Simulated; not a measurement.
# Timings for C3H5NO: LDA, CCSD(T) and more

C3H5NO (SMILES CC1(O)C=N1) has 10 atoms, and is taken here as neutral and with spin multiplicity 1. A run at the CCSD(T)/def2-TZVPP level (225 basis functions) took 2.9 min, on 2 threads of an Arm Neoverse V1. Every run below took under five minutes.

Neighbour distances include: C–O 1.39 Å, C–N 1.26 to 1.49 Å, C–C 1.43 to 1.49 Å, O–H 0.96 Å. Single points, run with an electronic-structure code. Hardware for each run: 2 threads of an Arm Neoverse V1.

| Method | Basis | Energy (hartree) | Correlation energy (hartree) | HOMO–LUMO gap (eV) | Dipole (D) | Wall time | Notes |
| --- | --- | --- | --- | --- | --- | --- | --- |
| LDA | def2-TZVPP (225 functions) | −245.26354 | – | 3.67 | – | 1.7 s |  |
| revPBE-D4 | def2-TZVPP (225 functions) | −247.28098 | – | 3.82 | – | 2.8 s |  |
| B97M-V | def2-TZVPP (225 functions) | −247.29923 | – | 4.47 | – | 13 s |  |
| r²SCAN-D4 | def2-TZVPP (225 functions) | −247.19069 | – | 4.23 | 1.96 | 7.0 s | also forces |
| CAM-B3LYP-D4 | def2-TZVPP (225 functions) | −247.21724 | – | 8.96 | – | 4.2 s |  |
| HSE06-D4 | def2-TZVPP (225 functions) | −247.03502 | – | 5.53 | – | 4.0 s |  |
| PBE0-D4 | def2-TZVPP (225 functions) | −247.04835 | – | 6.33 | – | 3.6 s |  |
| B2PLYP | def2-TZVPP (225 functions) | −247.12999 | – | – | – | 8.0 s | 5 frozen orbitals |
| MP2 | def2-QZVPP (435 functions) | −246.84871 | −0.99203 | – | – | 32 s | 5 frozen orbitals |
| RPA@PBE | def2-TZVPP (225 functions) | −247.25303 | −1.45762 | – | – | 7.5 s | 5 frozen orbitals |
| CCSD(T) | def2-TZVPP (225 functions) | −246.83675 | −0.99139 | – | – | 2.9 min | 5 frozen orbitals |

At the same numerical settings on the same kind of machine, B2PLYP/def2-TZVPP took about 4.7 times as long as LDA/def2-TZVPP, RPA@PBE/def2-TZVPP about 4.4 times and CCSD(T)/def2-TZVPP about 100 times. No ratio to LDA/def2-TZVPP is drawn for r²SCAN-D4/def2-TZVPP or MP2/def2-QZVPP, since the runs differ in settings.

The CCSD(T)/def2-TZVPP run was launched with `dft run in.yaml --threads 2 --pin off --events-out ev --progress --plain --max-ram 4352MiB`.

Times are wall-clock times, each measured once on a shared host, where other jobs can slow it. The times of the program are those of a development build of December 2026. Unless noted, its times include a search for a lower state from other starts. Results belong to these settings; their convergence is not shown here.
